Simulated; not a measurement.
# C2H8AlCl2N at 7 levels of theory: results, times and hardware

C2H8AlCl2N has 14 atoms, and is taken here with a charge of +1 and with spin multiplicity 2. A run at the MP2/def2-QZVPP level (621 basis functions) finished in 44 s, on one NVIDIA H100 GPU and 1 thread of an AMD EPYC 7R13 (Zen 3). Every run below took under a minute.

Neighbour distances include: Al–Cl 2.15 Å, Al–N 2.03 Å, Al–C 1.95 Å, C–N 1.47 Å. The geometry need not be a minimum. Single points, computed with an electronic-structure code. Settings: unrestricted. Hardware for each run: one NVIDIA H100 GPU and 1 thread of an AMD EPYC 7R13 (Zen 3).

| Method | Basis | Energy (hartree) | Correlation energy (hartree) | Wall time | Notes |
| --- | --- | --- | --- | --- | --- |
| PBE | def2-TZVP (252 functions) | −1297.84747 | – | 15 s |  |
| r²SCAN | def2-TZVP (252 functions) | −1298.37794 | – | 15 s |  |
| B3LYP | def2-TZVP (252 functions) | −1298.59556 | – | 17 s |  |
| PBE0 | def2-TZVP (252 functions) | −1297.95365 | – | 18 s |  |
| ωB97M-V | def2-TZVP (252 functions) | −1298.38848 | – | 27 s |  |
| B2PLYP | def2-TZVP (252 functions) | −1298.02257 | – | 17 s | 18 frozen orbitals |
| MP2 | def2-TZVPP (331 functions) | −1296.71266 | −1.00217 | 23 s | 18 frozen orbitals |
| MP2 | def2-QZVPP (621 functions) | −1296.83316 | −1.08342 | 44 s | 18 frozen orbitals |

No ratio to PBE/def2-TZVP is drawn for the higher levels, because of different settings or searches for a lower state.

The MP2/def2-QZVPP run was launched with `dft run in.yaml --threads 1 --pin off --events-out ev --progress --plain --max-ram 24576MiB --backend cuda --devices 0, --max-vram 18GiB`.

Each time is the wall time of a single run on a shared host, where other jobs can slow it. Other jobs may have used the GPU too. The program was a development build of December 2026, and later builds may differ in speed. Unless noted, its times include a search for a lower state from other starts. The results hold for the settings shown, and need not be converged.
